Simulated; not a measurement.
Ca32S31 at 2 levels of theory: results, times and hardware

The system is a supercell of composition Ca32S31 with a charge of +1 per cell. A run at the HSE06 level (63 atoms, 1×1×1 shifted k mesh) finished in 35 s, on one NVIDIA GB200 GPU and 8 threads of an Arm Neoverse V2. Every run below took under a minute.

Cell: 63 atoms, edges of 11.266 Å, angles of 90°, 22.70 Å³ per atom. Single point with forces, populations and analysis of states, run with an electronic-structure code. Settings: plane waves to 420 eV with PAW; a 1×1×1 shifted k mesh; spin-polarised; symmetry off. HSE06 took 35 s on one NVIDIA GB200 GPU and 8 threads of an Arm Neoverse V2. Result: largest force 0.054 eV/Å.

At one k point in this cell, the results of HSE06 may be off.

Starting cell: 63 atoms, edges of 11.266 Å, angles of 90°, 22.70 Å³ per atom. Its atoms' positions may differ from those above. Relaxation of the atoms, run with an electronic-structure code. Further output: populations. Settings: plane waves to 420 eV with PAW; a 1×1×1 shifted k mesh; spin-polarised; symmetry off. PBEsol took 4.3 s on one NVIDIA GB200 GPU and 8 threads of an Arm Neoverse V2. Result: gap 1.08 eV, net moment 1.00 μB.

The HSE06 run was launched with:
    dft run in.yaml --threads 8 --pin off --max-ram 118750MiB --runs-dir r --events-out ev --progress --plain --backend cuda --devices 0, --max-vram 170GiB

Times are wall-clock times, each measured once on a shared host, where other jobs can slow it. Other jobs may have used the GPU too. The times of the program are those of a development build of December 2026. With spin, its times can include a search for a lower state. Gaps lie between the cell's highest filled and lowest empty level on the k mesh. The results hold for the settings shown, and need not be converged.
